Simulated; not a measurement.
# Timings for C2H2F2Si: PBE, CCSD(T) and more

C2H2F2Si has 7 atoms, and is taken here as neutral and with spin multiplicity 1. A run at the CCSD(T)/def2-SVP level (84 basis functions) needed 6.6 s, on 1 thread of an Arm Neoverse V2. Every run below took under ten seconds.

Neighbour distances include: Si–F 1.61 Å, Si–C 1.81 Å, C–C 1.22 Å, Si–H 1.47 Å. Single points, computed with an electronic-structure code. Settings: def2-SVP (84 functions). Each one ran with 1 thread of an Arm Neoverse V2.

| Method | Energy (hartree) | Correlation energy (hartree) | Wall time | Notes |
| --- | --- | --- | --- | --- |
| BLYP | −566.29624 | – | 1.5 s |  |
| PBE | −565.90101 | – | 1.3 s |  |
| r²SCAN | −566.18589 | – | 3.6 s |  |
| HF | −564.47005 | – | 0.68 s |  |
| B3LYP | −566.36384 | – | 2.0 s |  |
| CAM-B3LYP | −566.26050 | – | 2.4 s |  |
| PBE0-D4 | −565.93801 | – | 2.0 s |  |
| B2PLYP | −565.99614 | – | 3.6 s | 9 frozen orbitals |
| MP2 | −565.17934 | −0.70928 | 0.93 s | 9 frozen orbitals |
| RPA@PBE | −565.49998 | −1.07600 | 2.8 s | 9 frozen orbitals |
| CCSD(T) | −565.22153 | −0.75148 | 6.6 s | 9 frozen orbitals |

With matching settings and hardware, PBE0-D4 took about 1.5 times as long as PBE, B2PLYP about 2.8 times and RPA@PBE about 2.2 times. No ratio to PBE is drawn for r²SCAN, MP2 or CCSD(T), because of different settings or a very short run. MP2 gives 94 % of the correlation energy of CCSD(T).

The CCSD(T) run was launched with `dft run input.yaml --threads 1 --pin off --max-ram 3480MiB --events-out events.jsonl --progress --plain --runs-dir runs`.

Each time is the wall time of a single run on a shared host, where other jobs can slow it. The program was a development build of December 2026, and later builds may differ in speed. Unless noted, its times include a search for a lower state from other starts. Results belong to these settings; their convergence is not shown here.
